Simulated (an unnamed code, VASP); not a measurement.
# The cost of calculations on BaBi2O4

The system is a crystal of composition BaBi2O4. A relaxation of cell and atoms at the r²SCAN+rVV10 level (7 atoms, 6×6×6 k mesh) finished in 49 s in the unnamed code, on 4 threads of an Arm Neoverse V2.

Starting cell: 7 atoms, space group I422, edges of 5.607 Å, angles of 107.7°, 107.7° and 113°, 19.33 Å³ per atom. Relaxation of cell and atoms, computed with the unnamed code. Settings: plane waves to 500 eV with PAW; a 6×6×6 k mesh; no spin polarisation. r²SCAN+rVV10 took 49 s on 4 threads of an Arm Neoverse V2. Result: relaxed volume 19.42 Å³/atom, gap 1.55 eV.

The cell is the same as at the start above. Single point with forces, stress and fields on a grid, run with VASP 6.6.1. Settings: plane waves to 600 eV with PAW (Ba_sv, Bi_d, O); a 6×6×6 k mesh; no spin polarisation; PBEsol. Result: gap 1.22 eV, pressure 0.6 GPa, largest force 0.019 eV/Å.

The r²SCAN+rVV10 run was launched with `dft run input.yaml --threads 4 --pin off --max-ram 4608MiB --backend cpu --events-out ev --progress --plain --runs-dir out`.

Each time is the wall time of a single run on a shared host, where other jobs can slow it. The times of the unnamed code are those of a development build of December 2026. Gaps are read on the k mesh, which can miss the band edges. Results belong to these settings; their convergence is not shown here.
